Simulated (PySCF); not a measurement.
# C7H14: results and run times by method

C7H14 (SMILES CCC1(CC)CC1) has 21 atoms, and is taken here as neutral and with spin multiplicity 1. A TDDFT calculation at the PBE0/def2-SVPD level (252 basis functions) needed 51 s in PySCF, on 1 thread of an Arm Neoverse V2. Every run below took under a minute.

Neighbour distances: C–C 1.50 to 1.53 Å, C–H 1.08 to 1.09 Å. TDDFT calculations with polarisability, computed with PySCF 2.14.0 (with in-house routines). Settings: density fitting. Hardware for each run: 1 thread of an Arm Neoverse V2.
- B97-D (3-21G, 91 functions; 6 singlets): 17 s; lowest singlet excitation 8.51 eV, HOMO–LUMO gap 8.47 eV
- PBE0 (def2-SVPD, 252 functions; 6 singlets and 2 triplets): 51 s; lowest singlet excitation 7.31 eV, HOMO–LUMO gap 8.37 eV

No cost ratio is given, since the runs differ in settings.

Each time is the wall time of a single run on a shared host, where other jobs can slow it. Results belong to these settings; their convergence is not shown here.
